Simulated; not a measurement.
# The cost of calculations on BeFeO3

The system is a crystal of composition BeFeO3. A run at the r²SCAN level (10 atoms, 12×12×2 k mesh) finished in 2.3 min, on 1 thread of an Arm Neoverse V1. Every run below took under five minutes.

Cell: 10 atoms, space group P6_3/mmc, edges of 2.736, 2.736 and 17.073 Å, angles of 90°, 90° and 120°, 11.07 Å³ per atom. Single points with forces, stress and populations, run with an electronic-structure code. Settings: a 12×12×2 k mesh; spin-polarised. Hardware for each run: 1 thread of an Arm Neoverse V1.

| Method | Basis | Gap (eV) | Pressure (GPa) | Largest force (eV/Å) | Net moment (μB) | Wall time |
| --- | --- | --- | --- | --- | --- | --- |
| PBE | PAW, 420 eV | none | 0.1 | 0.022 | 3.96 | 49 s |
| r²SCAN | PAW, 500 eV | none | −4.5 | – | 3.98 | 2.3 min |

No ratio is drawn from the two times, since the runs differ in settings.

The r²SCAN run was launched with `dft run input.yaml --threads 1 --pin off --max-ram 2560MiB --backend cpu --events-out ev --progress --plain --runs-dir out`.

Times are wall-clock times, each measured once on a shared host, where other jobs can slow it. The program was a development build of December 2026, and later builds may differ in speed. With spin, its times can include a search for a lower state. Some runs may not have reached the lowest state. The results hold for the settings shown, and need not be converged.
